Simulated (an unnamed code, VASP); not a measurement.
# What PBE and HSE06 cost for MgZn14O16

The system is a supercell of composition MgZn14O16 with a charge of −2 per cell. A run at the HSE06 level (31 atoms, 1×1×1 shifted k mesh) finished in 35 s in the unnamed code, on 8 threads of an Arm Neoverse V2.

Cell: 31 atoms, edges of 6.560, 6.560 and 10.588 Å, angles of 90°, 90° and 120°, 12.73 Å³ per atom. Single points with forces, run with the unnamed code. Settings: no spin polarisation. Hardware for each run: 8 threads of an Arm Neoverse V2.
- LDA (plane waves to 420 eV with PAW (an earlier set); 1×1×1 shifted mesh): 3.0 s; gap 3.13 eV, largest force 0.521 eV/Å
- PBE (plane waves to 420 eV with PAW (an earlier set); 2×2×2 shifted mesh): 8.1 s; gap 2.05 eV, largest force 0.145 eV/Å
- r²SCAN (plane waves to 500 eV with PAW (an earlier set); 1×1×1 shifted mesh): 5.4 s; gap 3.67 eV, largest force 0.310 eV/Å
- HSE06 (plane waves to 420 eV with PAW (an earlier set); 1×1×1 shifted mesh): 35 s; gap 4.95 eV, largest force 0.360 eV/Å

With matching settings and hardware, HSE06 took about 12 times as long as LDA. No ratio to LDA is drawn for r²SCAN, since the runs differ in settings. The gap is 1.82 eV wider with HSE06 than with LDA. At one k point in this cell, the results of HSE06 may be off.

Cell: 31 atoms, edges of 6.560, 6.560 and 10.588 Å, angles of 90°, 90° and 120°, 12.73 Å³ per atom. Its atoms' positions may differ from those above. Single points with forces and stress, computed with VASP 6.6.1. Settings: a 1×1×1 k mesh; no spin polarisation. Each run used one NVIDIA H100 GPU and 1 MPI rank on an AMD EPYC 7R13 (Zen 3).
- PBE (plane waves to 520 eV with PAW (Mg, O, Zn)): largest force 0.093 eV/Å
- r²SCANh (plane waves to 580 eV with PAW (Mg, O, Zn); PRECFOCK = Fast; also fields on a grid): largest force 0.314 eV/Å

The HSE06 run was launched with `dft run input.yaml --threads 8 --pin off --max-ram 18841MiB --backend cpu --events-out ev --progress --plain --runs-dir out`.

Each time is the wall time of a single run on a shared host, where other jobs can slow it. The unnamed code was a development build of December 2026, and later builds may differ in speed. Gaps lie between the cell's highest filled and lowest empty level on the k mesh. The 1×1×1 mesh is coarse, and a denser one would cost more. The results hold for the settings shown, and need not be converged.
